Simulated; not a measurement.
# The cost of calculations on CH5AlBN

CH5AlBN has 9 atoms, and is taken here as neutral and with spin multiplicity 1. A run at the CCSD(T)/def2-TZVPP level (205 basis functions) needed 57 s, on 2 threads of an Arm Neoverse V2. Every run below took under a minute.

Neighbour distances include: Al–N 1.93 Å, Al–C 1.97 Å, Al–B 2.06 Å, C–N 1.29 Å. Single points, run with an electronic-structure code. Settings: def2-TZVPP (205 functions). Each one ran with 2 threads of an Arm Neoverse V2.

| Method | Energy (hartree) | Correlation energy (hartree) | HOMO–LUMO gap (eV) | Wall time | Notes |
| --- | --- | --- | --- | --- | --- |
| PBE-D4 | −362.84051 | – | – | 2.4 s |  |
| r²SCAN-D4 | −363.03316 | – | – | 4.7 s |  |
| B3LYP-D4 | −363.17632 | – | – | 2.8 s |  |
| PBE0-D4 | −362.87277 | – | 4.49 | 3.1 s |  |
| ωB97M-V | −363.06077 | – | – | 9.5 s |  |
| CCSD(T) | −362.42947 | −0.62116 | – | 57 s | 8 frozen orbitals |

With matching settings and hardware, r²SCAN-D4 took about 2.0 times as long as PBE-D4, ωB97M-V about 4.0 times and CCSD(T) about 24 times.

The CCSD(T) run was launched with `dft run in.yaml --threads 2 --pin off --events-out ev --progress --plain --max-ram 4352MiB`.

Each time is the wall time of a single run on a host shared with other jobs, which makes it rough. The program was a development build of December 2026, and later builds may differ in speed. Unless noted, its times include a search for a lower state from other starts. The results hold for the settings shown, and need not be converged.
